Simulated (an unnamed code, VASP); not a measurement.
# What HSE06 cost for Cu4Ge8I4

The system is an interface cell of composition Cu4Ge8I4. A run at the HSE06 level (16 atoms, 6×4×1 k mesh) needed 82 s in the unnamed code, on one NVIDIA H100 GPU and 2 threads of an AMD EPYC 7R13 (Zen 3).

Cell: 16 atoms, edges of 4.074, 5.762 and 17.006 Å, angles of 90°. Single points, run with the unnamed code. Settings: no spin polarisation. Hardware for each run: one NVIDIA H100 GPU and 2 threads of an AMD EPYC 7R13 (Zen 3).
- r²SCAN (plane waves to 500 eV with PAW (an earlier set); 6×6×2 mesh; also forces): 24 s; gap 0.80 eV, largest force 0.110 eV/Å
- HSE06 (plane waves to 420 eV with PAW (an earlier set); 6×4×1 mesh): 82 s; gap 1.20 eV

No cost ratio is given, since the runs differ in settings.

Another structure of this composition: 16 atoms, edges of 4.199, 5.939 and 16.338 Å, angles of 90°. Single point with forces, stress and fields on a grid, run with VASP 6.6.1. Settings: plane waves to 520 eV with PAW (Cu, Ge_d, I); a 6×4×2 k mesh; no spin polarisation; PBEsol with 1 MPI rank on an AMD EPYC (Zen 5). Result: gap 0.09 eV, largest force 0.017 eV/Å.

Times are wall-clock times, each measured once on a host shared with other jobs, which makes it rough. Other jobs may have used the GPU too. The unnamed code was a development build of December 2026, and later builds may differ in speed. Gaps lie between the cell's highest filled and lowest empty level on the k mesh. Results belong to these settings; their convergence is not shown here.
